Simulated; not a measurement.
# Timings for C48HF7: PBEsol and HSE06

The system is a slab of composition C48HF7. A run at the HSE06 level (56 atoms, 2×2×1 k mesh) took 3.4 min, on 7 threads of an Arm Neoverse V2. Every run below took under five minutes.

Starting cell: 56 atoms, edges of 5.026, 5.026 and 26.272 Å, angles of 90°, 90° and 120°. Relaxation of the atoms, run with an electronic-structure code. Further output: populations. Settings: plane waves to 420 eV with PAW; a 3×3×1 k mesh; no spin polarisation. PBEsol took 2.5 min on 7 threads of an Arm Neoverse V2. Result: gap 4.35 eV.

Another structure of this composition: 56 atoms, edges of 5.026, 5.026 and 25.273 Å, angles of 90°. Single point with forces, populations and analysis of states, run with an electronic-structure code. Settings: plane waves to 420 eV with PAW; a 2×2×1 k mesh; no spin polarisation. HSE06 took 3.4 min on 7 threads of an Arm Neoverse V2. Result: gap 5.75 eV, largest force 0.453 eV/Å.

Times are wall-clock times, each measured once on a shared host, where other jobs can slow it. The times of the program are those of a development build of December 2026. Gaps lie between the cell's highest filled and lowest empty level on the k mesh. Results belong to these settings; their convergence is not shown here.
